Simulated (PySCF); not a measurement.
C4H3N: results and run times by method

C4H3N (SMILES N#CC1C=C1) has 8 atoms, and is taken here as neutral and with spin multiplicity 1. An NMR calculation at the PBE0/pcSseg-1 level (100 basis functions) finished in 5.3 s in PySCF, on 1 thread of an Intel Xeon Platinum 8375C (Ice Lake). Every run below took under a minute.

Neighbour distances: C–N 1.15 Å, C–C 1.29 to 1.51 Å, C–H 1.06 to 1.09 Å. NMR calculations with field gradients, computed with PySCF 2.14.0 (with in-house routines). Settings: density fitting. Each run used 1 thread of an Intel Xeon Platinum 8375C (Ice Lake).

Method  Basis                     Mean C shielding (ppm)  Mean H shielding (ppm)  HOMO–LUMO gap (eV)  Wall time  Notes
HSE06   def2-SVP (85 functions)   112.5                   26.45                   7.04                12 s       continuum solvent, methanol
PBE0    pcSseg-1 (100 functions)  97.0                    26.33                   7.72                5.3 s

No ratio is drawn from the two times, since the runs differ in settings.

Each time is the wall time of a single run on a host shared with other jobs, which makes it rough. The results hold for the settings shown, and need not be converged.
